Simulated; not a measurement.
# CaAl15N16 at 3 levels of theory: results, times and hardware

The system is a supercell of composition CaAl15N16. A run at the HSE06 level (32 atoms, 1×1×1 shifted k mesh) took 66 s, on one NVIDIA H100 GPU and 2 threads of an AMD EPYC 7R13 (Zen 3), building on an earlier run. Every run below took under five minutes.

Cell: 32 atoms, edges of 6.260, 6.260 and 10.036 Å, angles of 90°, 90° and 120°, 10.65 Å³ per atom. Single points with forces, computed with an electronic-structure code. Settings: a 1×1×1 shifted k mesh; spin-polarised; total moment held. Each run used one NVIDIA H100 GPU and 2 threads of an AMD EPYC 7R13 (Zen 3).

| Method | Basis | Gap (eV) | Largest force (eV/Å) | Net moment (μB) | Wall time | Notes |
| --- | --- | --- | --- | --- | --- | --- |
| PBE | PAW, 550 eV | 0.50 | 0.026 | 1.00 | 24 s |  |
| r²SCAN | PAW, 500 eV | 0.84 | 0.205 | 1.00 | 47 s |  |
| HSE06 | PAW, 420 eV | 1.79 | 0.314 | 1.00 | 66 s | started from an earlier run; also populations, field gradients and analysis of states |

No ratio to PBE is drawn for r²SCAN or HSE06, since the runs differ in settings. At one k point in this cell, the results of HSE06 may be off.

Each time is the wall time of a single run on a host shared with other jobs, which makes it rough. Other jobs may have used the GPU too. The program was a development build of December 2026, and later builds may differ in speed. With spin, its times can include a search for a lower state. Gaps lie between the cell's highest filled and lowest empty level on the k mesh. The 1×1×1 mesh is coarse, and a denser one would cost more. The results hold for the settings shown, and need not be converged.
